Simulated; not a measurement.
# CuAl36N36: results and run times by method

The system is a supercell of composition CuAl36N36 with a charge of +1 per cell. A run at the HSE06 level (73 atoms, 1×1×1 shifted k mesh) needed 1.7 min, on 8 threads of an Arm Neoverse V1, building on an earlier run. Every run below took under five minutes.

Cell: 73 atoms, edges of 9.389, 9.389 and 10.035 Å, angles of 90°, 90° and 120°, 10.49 Å³ per atom. Single points with forces, run with an electronic-structure code. Settings: no spin polarisation. Each run used 8 threads of an Arm Neoverse V1.

| Method | Basis | k mesh | Gap (eV) | Largest force (eV/Å) | Wall time | Notes |
| --- | --- | --- | --- | --- | --- | --- |
| PBE | PAW (an earlier set), 420 eV | 2×2×2 shifted | 4.01 | 0.095 | 31 s | started from an earlier run; also populations and analysis of states |
| r²SCAN | PAW (an earlier set), 500 eV | 1×1×1 shifted | 4.70 | 0.143 | 15 s |  |
| HSE06 | PAW (an earlier set), 420 eV | 1×1×1 shifted | 5.90 | 0.129 | 1.7 min | started from an earlier run; also populations and analysis of states |

No ratio to PBE is drawn for r²SCAN or HSE06, since the runs differ in settings.

The HSE06 run was launched with `dft run input.yaml --threads 8 --pin off --max-ram 19783MiB --backend cpu --events-out ev --progress --plain --runs-dir out`.

Times are wall-clock times, each measured once on a shared host, where other jobs can slow it. The times of the program are those of a development build of December 2026. Gaps lie between the cell's highest filled and lowest empty level on the k mesh. The 1×1×1 mesh is coarse, and a denser one would cost more. The results hold for the settings shown, and need not be converged.
